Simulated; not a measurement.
# CH4AlClF2: results and run times by method

CH4AlClF2 has 9 atoms, and is taken here as neutral and with spin multiplicity 1. A geometry optimisation at the PBE0/def2-SVP level (98 basis functions) needed 58 s, on 2 threads of an Arm Neoverse V1.

Neighbour distances at the start: Al–F 1.66 to 1.68 Å, Al–C 1.92 Å, Cl–H 1.33 Å, C–H 1.10 Å. No bond of normal length joins CH3AlF2 and HCl, which come within 2.12 Å. Geometry optimisation, computed with an electronic-structure code. Settings: def2-SVP (98 functions). PBE0 took 58 s on 2 threads of an Arm Neoverse V1. Result: energy −942.08799 hartree, dipole 2.28 D.

Neighbour distances at the start: Al–F 1.67 to 1.69 Å, Al–C 1.93 Å, Cl–H 1.34 Å, C–H 1.11 Å. No bond of normal length joins CH3AlF2 and HCl, which come within 2.12 Å. Geometry optimisation, computed with an electronic-structure code. Settings: def2-SVP (98 functions). PBE-D4 took 16 s on 2 threads of an Arm Neoverse V1. Result: energy −942.02181 hartree, dipole 2.01 D.

The PBE0 run was launched with `dft run input.yaml --threads 2 --pin off --max-ram 3072MiB --backend cpu --events-out ev --progress --plain --runs-dir out`.

Each time is the wall time of a single run on a host shared with other jobs, which makes it rough. The times of the program are those of a development build of December 2026. Unless noted, its times include a search for a lower state from other starts. Results belong to these settings; their convergence is not shown here.
